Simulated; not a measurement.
# What r²SCAN and CCSD(T) cost for C4H6ClF3

C4H6ClF3 (SMILES CC(C)(Cl)C(F)(F)F) has 14 atoms, and is taken here as neutral and with spin multiplicity 1. A run at the CCSD(T)/def2-SVP level (146 basis functions) finished in 82 s, on 2 threads of an Arm Neoverse V1. Every run below took under five minutes.

Neighbour distances: C–Cl 1.83 Å, C–F 1.34 to 1.35 Å, C–C 1.52 to 1.54 Å, C–H 1.10 Å. Single points, run with an electronic-structure code. Each run used 2 threads of an Arm Neoverse V1.
- PBE0 (def2-SVPD, 224 functions; also forces): 14 s; energy −914.72209 hartree, HOMO–LUMO gap 8.76 eV, dipole 2.61 D
- MP2 (def2-TZVPP, 343 functions; 12 frozen orbitals): 20 s; energy −914.62005 hartree, correlation energy −1.61434 hartree
- CCSD(T) (def2-SVP, 146 functions; 12 frozen orbitals): 82 s; energy −913.63898 hartree, correlation energy −1.33520 hartree

No ratio to PBE0/def2-SVPD is drawn for MP2/def2-TZVPP or CCSD(T)/def2-SVP, since the runs differ in settings.

Another geometry was used too. Neighbour distances: C–Cl 1.80 Å, C–F 1.34 to 1.35 Å, C–C 1.52 to 1.53 Å, C–H 1.09 Å. Single point, computed with an electronic-structure code. Settings: def2-SVP (146 functions); no search from other starts. r²SCAN-D4 took 3.9 s on 2 threads of an Arm Neoverse V1. Result: energy −915.05991 hartree, HOMO–LUMO gap 7.28 eV.

The CCSD(T)/def2-SVP run was launched with `dft run input.yaml --threads 2 --pin off --max-ram 5220MiB --events-out events.jsonl --progress --plain --runs-dir runs`.

Each time is the wall time of a single run on a shared host, where other jobs can slow it. The program was a development build of December 2026, and later builds may differ in speed. Unless noted, its times include a search for a lower state from other starts. Results belong to these settings; their convergence is not shown here.
